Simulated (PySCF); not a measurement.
# How long does r²SCAN take for C7H11HoO2?

C7H11HoO2 has 21 atoms, and is taken here as neutral and with spin multiplicity 1. A run at the r²SCAN level (214 basis functions) took 48 s in PySCF, on 4 threads of an Arm Neoverse N1, building on an earlier run. Every run below took under a minute.

Neighbour distances include: Ho–O 2.03 Å, Ho–C 2.67 to 2.68 Å, C–O 1.38 Å, C–C 1.41 to 1.42 Å. Single points with forces, run with PySCF 2.14.0. Settings: Ho lcecp-1-SVP with ECP56, C def2-SVP, H def2-SVP, O def2-SVP (214 functions); density fitting; 10 f electrons in the core, outside the multiplicity; started from an earlier run. Each one ran with 4 threads of an Arm Neoverse N1.

| Method | Energy (hartree) | HOMO–LUMO gap (eV) | Dipole (D) | Wall time |
| --- | --- | --- | --- | --- |
| M06-L | −461.24926 | 4.36 | 0.48 | 52 s |
| r²SCAN | −461.07531 | 3.91 | 0.42 | 48 s |

No cost ratio is given, because of a start from an earlier run.

The r²SCAN run was launched with `OMP_NUM_THREADS=4 python run.py`.

Each time is the wall time of a single run on a host shared with other jobs, which makes it rough. The results hold for the settings shown, and need not be converged.
